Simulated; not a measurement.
# Timings for C3H7BrO2Si: r²SCAN and PBE0

C3H7BrO2Si (SMILES C[Si]1(Br)OCCO1) has 14 atoms, and is taken here as neutral and with spin multiplicity 3, which need not be its ground state. A run at the PBE0/def2-SVPD level (227 basis functions) finished in 41 s, on 4 threads of an Arm Neoverse V2. Every run below took under a minute.

Neighbour distances include: Si–Br 2.24 Å, Si–O 1.69 Å, Si–C 1.86 Å, C–O 1.43 Å. Single point, run with an electronic-structure code. Settings: def2-SVPD (227 functions); unrestricted. PBE0 took 41 s on 4 threads of an Arm Neoverse V2. Result: energy −3131.21488 hartree.

Another geometry was used too. Neighbour distances include: Si–Br 2.20 Å, Si–O 1.63 Å, Si–C 1.88 Å, C–O 1.40 Å. Single point, run with an electronic-structure code. Settings: def2-SVP (155 functions); unrestricted; no search from other starts. r²SCAN-D4 took 6.6 s on 4 threads of an Arm Neoverse V2. Result: energy −3131.70889 hartree.

The PBE0/def2-SVPD run was launched with `dft run input.yaml --threads 4 --pin off --max-ram 7830MiB --events-out events.jsonl --progress --plain --runs-dir runs`.

Times are wall-clock times, each measured once on a host shared with other jobs, which makes it rough. The program was a development build of December 2026, and later builds may differ in speed. Unless noted, its times include a search for a lower state from other starts. Results belong to these settings; their convergence is not shown here.
